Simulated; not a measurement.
# What PBE and PBE0 cost for Sn2H4

Sn2H4 has 6 atoms, and is taken here as neutral and with spin multiplicity 3, which need not be its ground state. A run at the PBE0-D4/def2-TZVP level (124 basis functions) needed 1.8 s, on 4 threads of an Arm Neoverse V2. Every run below took under ten seconds.

Neighbour distances: Sn–Sn 2.73 Å, Sn–H 1.70 Å. Single points, computed with an electronic-structure code. Settings: def2-TZVP (124 functions); unrestricted; no search from other starts; core potential. Each run used 4 threads of an Arm Neoverse V2.
- PBE-D4 (started from an earlier run): 1.4 s; energy −430.89595 hartree
- r²SCAN-D4 (started from an earlier run): 3.1 s; energy −431.07141 hartree
- PBE0-D4: 1.8 s; energy −430.92123 hartree

No ratio to PBE-D4 is drawn for r²SCAN-D4 or PBE0-D4, because of different settings or a start from an earlier run.

The PBE0-D4 run was launched with `dft run in.yaml --threads 4 --pin off --events-out ev --progress --plain --max-ram 3916MiB`.

Each time is the wall time of a single run on a host shared with other jobs, which makes it rough. The times of the program are those of a development build of December 2026. The results hold for the settings shown, and need not be converged.
